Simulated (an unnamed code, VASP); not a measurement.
# Timings for Cu2CO2: PBE and HSE06

The system is a crystal of composition Cu2CO2. A run at the HSE06 level (10 atoms, 3×3×3 k mesh) needed 30 min in VASP, with 1 MPI rank on an Intel Xeon (Emerald Rapids).

Cell: 10 atoms, space group C2/c, edges of 5.012, 5.012 and 5.164 Å, angles of 61.5°, 61.5° and 90.5°, 9.54 Å³ per atom. Single point with forces and stress, run with VASP 6.6.1. Settings: plane waves to 520 eV with PAW (C, Cu, O); a 3×3×3 k mesh; no spin polarisation. HSE06 (PRECFOCK = Fast) took 30 min with 1 MPI rank on an Intel Xeon (Emerald Rapids). Result: gap 0.71 eV, pressure 54.2 GPa, largest force 10.650 eV/Å.

The forces show that the atoms are well away from equilibrium. The time of HSE06 includes a first step with PBE, which took 49 s.

The cell is the same as above. Single point with forces, stress, bands on a path, DOS, Bader charges, populations and fields on a grid, computed with the unnamed code. Settings: plane waves to 420 eV with PAW; a 4×4×6 k mesh; no spin polarisation; started from an earlier run. PBE result: no gap, pressure 59.2 GPa, largest force 9.786 eV/Å.

The forces show that the atoms are well away from equilibrium.

Each step of the HSE06 run was launched with `mpirun -np 1 vasp_std > vasp.out`.

Times are wall-clock times, each measured once on a host shared with other jobs, which makes it rough. The unnamed code was a development build of December 2026. Gaps are read on the k mesh, which can miss the band edges. Results belong to these settings; their convergence is not shown here.
